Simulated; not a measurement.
# The cost of calculations on C5H4Br2

C5H4Br2 (SMILES BrC1=CC=C(Br)C1) has 11 atoms, and is taken here as neutral and with spin multiplicity 1. A run at the CCSD(T)/def2-SVP level (154 basis functions) finished in 1.9 min, on 2 threads of an Arm Neoverse V2. Every run below took under five minutes.

Neighbour distances: C–Br 1.87 Å, C–C 1.36 to 1.50 Å, C–H 1.09 to 1.10 Å. Single points, computed with an electronic-structure code. Hardware for each run: 2 threads of an Arm Neoverse V2.

| Method | Basis | Energy (hartree) | Correlation energy (hartree) | Wall time | Notes |
| --- | --- | --- | --- | --- | --- |
| MP2 | def2-TZVPP (307 functions) | −5337.87259 | −1.34854 | 26 s | 23 frozen orbitals |
| CCSD(T) | def2-SVP (154 functions) | −5336.87342 | −1.19155 | 1.9 min | 23 frozen orbitals |

No cost ratio is given, since the runs differ in settings.

Another geometry was used too. Neighbour distances: C–Br 1.88 Å, C–C 1.34 to 1.49 Å, C–H 1.07 to 1.09 Å. Single point, run with an electronic-structure code. Settings: def2-SVP (154 functions); no search from other starts. r²SCAN-D4 took 5.1 s on 2 threads of an Arm Neoverse V2. Result: energy −5340.32294 hartree, HOMO–LUMO gap 3.47 eV.

The CCSD(T)/def2-SVP run was launched with `dft run input.yaml --threads 2 --pin off --max-ram 5220MiB --events-out events.jsonl --progress --plain --runs-dir runs`.

Times are wall-clock times, each measured once on a shared host, where other jobs can slow it. The program was a development build of December 2026, and later builds may differ in speed. Unless noted, its times include a search for a lower state from other starts. The results hold for the settings shown, and need not be converged.
